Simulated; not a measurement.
# LaZn7Ga16O32 at 2 levels of theory: results, times and hardware

The system is a supercell of composition LaZn7Ga16O32. A run at the HSE06 level (56 atoms, 1×1×1 shifted k mesh) finished in 85 s, on one NVIDIA H100 GPU and 4 threads of an AMD EPYC 7R13 (Zen 3). Every run below took under five minutes.

Cell: 56 atoms, edges of 8.340 Å, angles of 90°, 10.36 Å³ per atom. Single points with forces, populations and analysis of states, computed with an electronic-structure code. Settings: a 1×1×1 shifted k mesh; spin-polarised; symmetry off. Each one ran with one NVIDIA H100 GPU and 4 threads of an AMD EPYC 7R13 (Zen 3).
- r²SCAN (plane waves to 500 eV with PAW): 20 s; gap 0.07 eV, largest force 0.281 eV/Å, net moment 0.94 μB
- HSE06 (plane waves to 420 eV with PAW): 85 s; gap 0.41 eV, largest force 0.272 eV/Å, net moment 1.00 μB

No cost ratio is given, since the runs differ in settings. At one k point in this cell, the results of HSE06 may be off.

The HSE06 run was launched with `dft run in.yaml --threads 4 --pin off --max-ram 42750MiB --runs-dir r --events-out ev --progress --plain --backend cuda --devices 0, --max-vram 37GiB`.

Times are wall-clock times, each measured once on a shared host, where other jobs can slow it. Other jobs may have used the GPU too. The times of the program are those of a development build of December 2026. With spin, its times can include a search for a lower state. Gaps lie between the cell's highest filled and lowest empty level on the k mesh. The 1×1×1 mesh is coarse, and a denser one would cost more. The results hold for the settings shown, and need not be converged.
